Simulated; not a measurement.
# Si2NH7F at 2 levels of theory: results, times and hardware

Si2NH7F has 11 atoms, and is taken here with a charge of −1 and with spin multiplicity 1. A geometry optimisation at the PBE0-D4/def2-SVPD level (147 basis functions) needed 6.1 min, on 1 thread of an Arm Neoverse N1. Every run below took under ten minutes.

Neighbour distances at the start: Si–F 1.80 Å, Si–N 1.72 to 1.94 Å, Si–H 1.51 to 1.53 Å, N–H 1.03 Å. Geometry optimisations, run with an electronic-structure code. Settings: def2-SVPD (147 functions). Each one ran with 1 thread of an Arm Neoverse N1.

| Method | Energy (hartree) | Wall time |
| --- | --- | --- |
| HF | −735.61681 | 3.5 min |
| PBE0-D4 | −737.20332 | 6.1 min |

No cost ratio is given, because of possibly different numbers of steps.

The PBE0-D4 run was launched with `dft run input.yaml --threads 1 --pin off --max-ram 2560MiB --backend cpu --events-out ev --progress --plain --runs-dir out`.

Times are wall-clock times, each measured once on a host shared with other jobs, which makes it rough. The program was a development build of December 2026, and later builds may differ in speed. Unless noted, its times include a search for a lower state from other starts. Results belong to these settings; their convergence is not shown here.
